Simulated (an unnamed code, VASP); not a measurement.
HfTe2 at 6 levels of theory: results, times and hardware

The system is a slab of composition HfTe2. A run at the HSE06 level (3 atoms, 6×6×1 k mesh) took 58 s in the unnamed code, on one NVIDIA H100 GPU and 2 threads of an AMD EPYC 7R13 (Zen 3).

Cell: 3 atoms, edges of 3.925, 3.925 and 31.915 Å, angles of 90°, 90° and 120°. Single points with forces and stress, computed with the unnamed code. Settings: no spin polarisation.

Method  Basis        k mesh   Gap (eV)  Largest force (eV/Å)  Wall time  Hardware                                            Notes
PBE     PAW, 420 eV  12×12×1  0.42      0.211                 17 s       2 threads, AMD EPYC 7R13 (Zen 3)                    also bands on a path and fields on a grid
r²SCAN  PAW, 500 eV  6×6×1    0.74      0.015                 10 s       4 threads, Arm Neoverse V1                          also fields on a grid
HF      PAW, 420 eV  6×6×1    6.02      0.341                 2.2 min    1 × NVIDIA H100 + 2 threads, AMD EPYC 7R13 (Zen 3)  also bands on a path and fields on a grid
HSE06   PAW, 420 eV  6×6×1    1.00      0.042                 58 s       1 × NVIDIA H100 + 2 threads, AMD EPYC 7R13 (Zen 3)  also bands on a path
PBE0    PAW, 420 eV  6×6×1    1.65      0.045                 70 s       1 × NVIDIA H100 + 2 threads, AMD EPYC 7R13 (Zen 3)  also bands on a path and fields on a grid

No ratio to PBE is drawn for r²SCAN, HSE06 or PBE0, since the runs differ in hardware and settings.

Starting cell: 3 atoms, edges of 3.925, 3.925 and 31.915 Å, angles of 90°, 90° and 120°. Its atoms' positions may differ from those above. Relaxations of the atoms and part of the cell, computed with the unnamed code. Settings: a 12×12×1 k mesh; no spin polarisation. Hardware for each run: one NVIDIA H100 GPU and 2 threads of an AMD EPYC 7R13 (Zen 3).

Method  Basis        Gap (eV)  Wall time  Notes
LDA     PAW, 420 eV  0.11      13 s       also fields on a grid
r²SCAN  PAW, 500 eV  0.73      21 s

No ratio is drawn from the two times, since the runs differ in settings.

Cell: 3 atoms, edges of 3.925, 3.925 and 31.915 Å, angles of 90°, 90° and 120°. Single points with forces and stress, computed with VASP 6.6.1. Settings: a 6×6×1 k mesh; no spin polarisation. Each one ran with 1 MPI rank on an AMD EPYC (Zen 5).

Method  Basis                    Gap (eV)  Largest force (eV/Å)
PBE     PAW (Hf_pv, Te), 400 eV  0.44      0.172
r²SCAN  PAW (Hf_pv, Te), 440 eV  0.74      0.046
HSE06   PAW (Hf_pv, Te), 400 eV  1.02      0.157

The gap is 0.58 eV wider with HSE06 than with PBE.

The starting cell is the same as just above. Relaxation of the atoms and part of the cell, computed with the unnamed code. Further output: fields on a grid. Settings: plane waves to 420 eV with PAW; a 6×6×1 k mesh; no spin polarisation. HSE06 took 2.1 min on one NVIDIA H100 GPU and 2 threads of an AMD EPYC 7R13 (Zen 3). Result: gap 1.00 eV.

Each step of the HSE06 (VASP) run was launched with:
    mpirun -np 1 vasp_std > vasp.out

Times are wall-clock times, each measured once on a shared host, where other jobs can slow it. Other jobs may have used the GPU too. The times of the unnamed code are those of a development build of December 2026. Gaps lie between the cell's highest filled and lowest empty level on the k mesh. The results hold for the settings shown, and need not be converged.
